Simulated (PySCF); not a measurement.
# Timings for C6H12SSi2: PBE0 and B3LYP

C6H12SSi2 (SMILES C=C(C)CC#C[SiH2]S[SiH3]) has 21 atoms, and is taken here as neutral and with spin multiplicity 1. An NMR calculation at the B3LYP/pcSseg-1 level (234 basis functions) took 88 s in PySCF, on 1 thread of an Arm Neoverse N1. Every run below took under five minutes.

Neighbour distances include: Si–S 2.15 to 2.16 Å, Si–C 1.82 Å, C–C 1.22 to 1.52 Å, Si–H 1.49 Å. NMR calculations, run with PySCF 2.14.0 (with in-house routines). Settings: pcSseg-1 (234 functions); density fitting. Each one ran with 1 thread of an Arm Neoverse N1.
- B3LYP: 88 s; mean C shielding 90.5 ppm, mean H shielding 27.62 ppm, HOMO–LUMO gap 6.26 eV
- PBE0 (continuum solvent, dimethylsulfoxide): 88 s; mean C shielding 95.4 ppm, mean H shielding 27.34 ppm, HOMO–LUMO gap 6.69 eV

No ratio is drawn from the two times, since the runs differ in settings.

Times are wall-clock times, each measured once on a host shared with other jobs, which makes it rough. Results belong to these settings; their convergence is not shown here.
